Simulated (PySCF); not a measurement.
# C2H8BO2 at 2 levels of theory: results, times and hardware

C2H8BO2 (SMILES CO[BH2-]OC) has 13 atoms, and is taken here with a charge of −1 and with spin multiplicity 1. An NMR calculation at the PBE0/pcSseg-1 level (125 basis functions) needed 12 s in PySCF, on 1 thread of an Arm Neoverse N1. Every run below took under a minute.

Neighbour distances: C–O 1.37 Å, B–O 1.48 to 1.49 Å, C–H 1.11 to 1.12 Å, B–H 1.24 to 1.27 Å. NMR calculation, computed with PySCF 2.14.0 (with in-house routines). Settings: pcSseg-1 (125 functions); density fitting. PBE0 took 12 s on 1 thread of an Arm Neoverse N1. Result: mean C shielding 122.5 ppm, mean H shielding 27.99 ppm, HOMO–LUMO gap 7.05 eV.

The geometry is the same as above. Single point, run with PySCF 2.14.0 (with in-house routines). Settings: ma-def2-SVP (130 functions); density fitting. ωB97X-D3(BJ) took 6.2 s on 1 thread of an Arm Neoverse N1. Result: energy −256.30968 hartree, HOMO–LUMO gap 9.14 eV.

Each time is the wall time of a single run on a shared host, where other jobs can slow it. Results belong to these settings; their convergence is not shown here.
